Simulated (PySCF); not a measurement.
# What WP04 and PBE0 cost for C6H13Br

C6H13Br (SMILES CCC(C)(C)CBr) has 20 atoms, and is taken here as neutral and with spin multiplicity 1. A run at the PBE0/def2-SVPD level (265 basis functions) took 79 s in PySCF, on 1 thread of an Intel Xeon at 2.5 GHz. Every run below took under five minutes.

Neighbour distances: C–Br 1.95 Å, C–C 1.52 to 1.54 Å, C–H 1.10 Å. NMR calculation, computed with PySCF 2.14.0 (with in-house routines). Settings: pcSseg-1 (208 functions); density fitting; continuum solvent, chloroform. WP04 took 1.8 min on 1 thread of an Intel Xeon at 2.5 GHz. Result: mean C shielding 137.1 ppm, mean H shielding 30.10 ppm, HOMO–LUMO gap 6.92 eV.

The geometry is the same as above. Single point, computed with PySCF 2.14.0 (with in-house routines). Settings: def2-SVPD (265 functions); density fitting; continuum solvent, chloroform. PBE0 took 79 s on 1 thread of an Intel Xeon at 2.5 GHz. Result: energy −2809.58037 hartree, HOMO–LUMO gap 7.68 eV, dipole 2.78 D.

Times are wall-clock times, each measured once on a shared host, where other jobs can slow it. Results belong to these settings; their convergence is not shown here.
